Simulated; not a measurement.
# C6H10Si: results and run times by method

C6H10Si (SMILES C=CC(C=C)=C[SiH3]) has 17 atoms, and is taken here as neutral and with spin multiplicity 1. A run at the r²SCAN-D4/def2-SVP level (152 basis functions) took 9.3 s, on 2 threads of an AMD EPYC (Zen 3). Every run below took under ten seconds.

Neighbour distances: Si–C 1.88 Å, C–C 1.33 to 1.46 Å, Si–H 1.46 to 1.47 Å, C–H 1.08 Å. Single points, run with an electronic-structure code. Hardware for each run: 2 threads of an AMD EPYC (Zen 3).

| Method | Basis | Energy (hartree) | HOMO–LUMO gap (eV) | Wall time | Notes |
| --- | --- | --- | --- | --- | --- |
| r²SCAN-D4 | def2-SVP (152 functions) | −523.63739 | 3.72 | 9.3 s | no search from other starts |
| HF | STO-3G (49 functions) | −515.73755 | – | 1.1 s |  |

No cost ratio is given, since the runs differ in settings.

The r²SCAN-D4/def2-SVP run was launched with `dft run input.yaml --threads 2 --pin off --max-ram 5220MiB --events-out events.jsonl --progress --plain --runs-dir runs`.

Times are wall-clock times, each measured once on a shared host, where other jobs can slow it. The times of the program are those of a development build of December 2026. Unless noted, its times include a search for a lower state from other starts. The results hold for the settings shown, and need not be converged.
